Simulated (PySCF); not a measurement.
The cost of calculations on C5H4O2

C5H4O2 (SMILES O=C1C=CC(=O)C1) has 11 atoms, and is taken here as neutral and with spin multiplicity 1. An NMR calculation at the PBE0/pcSseg-1 level (139 basis functions) took 5.9 s in PySCF, on 1 thread of an AMD EPYC 9B45 (Zen 5). Every run below took under ten seconds.

Neighbour distances: C–O 1.20 Å, C–C 1.33 to 1.52 Å, C–H 1.08 to 1.09 Å. NMR calculations, run with PySCF 2.14.0 (with in-house routines). Settings: pcSseg-1 (139 functions); density fitting. Each one ran with 1 thread of an AMD EPYC 9B45 (Zen 5).

Method   Mean C shielding (ppm)  Mean H shielding (ppm)  HOMO–LUMO gap (eV)  Wall time  Notes
LC-ωPBE  28.9                    26.41                   9.87                8.5 s      continuum solvent, acetone; also field gradients
PBE0     32.5                    26.70                   4.68                5.9 s

No ratio is drawn from the two times, since the runs differ in settings.

Times are wall-clock times, each measured once on a shared host, where other jobs can slow it. The results hold for the settings shown, and need not be converged.
